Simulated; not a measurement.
# What r²SCAN and CCSD(T) cost for CuSiPH4

CuSiPH4 (SMILES [SiH2+][Cu-][PH2]) has 7 atoms, and is taken here as neutral and with spin multiplicity 1. A run at the CCSD(T)/def2-TZVP level (143 basis functions) needed 2.8 min, on 1 thread of an AMD EPYC (Zen 3). Every run below took under five minutes.

Neighbour distances: Cu–P 2.16 Å, Cu–Si 2.10 Å, P–H 1.42 Å, Si–H 1.50 Å. Single points, computed with an electronic-structure code. Each one ran with 1 thread of an AMD EPYC (Zen 3).
- PBE0 (def2-TZVPD, 170 functions; also forces): 31 s; energy −2273.25180 hartree, HOMO–LUMO gap 3.08 eV, dipole 1.64 D
- CCSD(T) (def2-TZVP, 143 functions; 15 frozen orbitals): 2.8 min; energy −2271.83371 hartree, correlation energy −0.96213 hartree

No ratio is drawn from the two times, since the runs differ in settings.

Another geometry was used too. Neighbour distances: Cu–P 2.30 Å, Cu–Si 2.25 Å, P–H 1.37 Å, Si–H 1.49 Å. Single point, computed with an electronic-structure code. Settings: def2-SVP (87 functions); no search from other starts. r²SCAN-D4 took 7.2 s on 1 thread of an AMD EPYC (Zen 3). Result: energy −2273.22320 hartree.

The CCSD(T)/def2-TZVP run was launched with `dft run input.yaml --threads 1 --pin off --max-ram 2610MiB --events-out events.jsonl --progress --plain --runs-dir runs`.

Each time is the wall time of a single run on a shared host, where other jobs can slow it. The times of the program are those of a development build of December 2026. Unless noted, its times include a search for a lower state from other starts. Results belong to these settings; their convergence is not shown here.
